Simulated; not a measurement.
# How long does HSE06 take for B17SiO27?

The system is a supercell of composition B17SiO27. A run at the HSE06 level (45 atoms, 1×1×1 shifted k mesh) finished in 61 s, on 8 threads of an Arm Neoverse V1, building on an earlier run. Every run below took under five minutes.

Cell: 45 atoms, edges of 7.531, 7.531 and 8.366 Å, angles of 90°, 90° and 120°, 9.13 Å³ per atom. Single points with forces, run with an electronic-structure code. Settings: a 1×1×1 shifted k mesh; spin-polarised; total moment held. Each run used 8 threads of an Arm Neoverse V1.
- LDA (plane waves to 420 eV with PAW (an earlier set)): 5.1 s; gap 1.35 eV, largest force 0.349 eV/Å, net moment 1.00 μB
- r²SCAN (plane waves to 500 eV with PAW (an earlier set)): 12 s; gap 2.72 eV, largest force 0.404 eV/Å, net moment 1.00 μB
- HSE06 (plane waves to 420 eV with PAW (an earlier set); started from an earlier run; also populations, field gradients and analysis of states): 61 s; gap 3.48 eV, largest force 0.467 eV/Å, net moment 1.00 μB

No ratio to LDA is drawn for r²SCAN or HSE06, since the runs differ in settings. From LDA to HSE06 the gap goes from 1.35 to 3.48 eV.

The HSE06 run was launched with `dft run input.yaml --threads 8 --pin off --max-ram 19783MiB --backend cpu --events-out ev --progress --plain --runs-dir out`.

Each time is the wall time of a single run on a host shared with other jobs, which makes it rough. The program was a development build of December 2026, and later builds may differ in speed. With spin, its times can include a search for a lower state. Gaps lie between the cell's highest filled and lowest empty level on the k mesh. The 1×1×1 mesh is coarse, and a denser one would cost more. The results hold for the settings shown, and need not be converged.
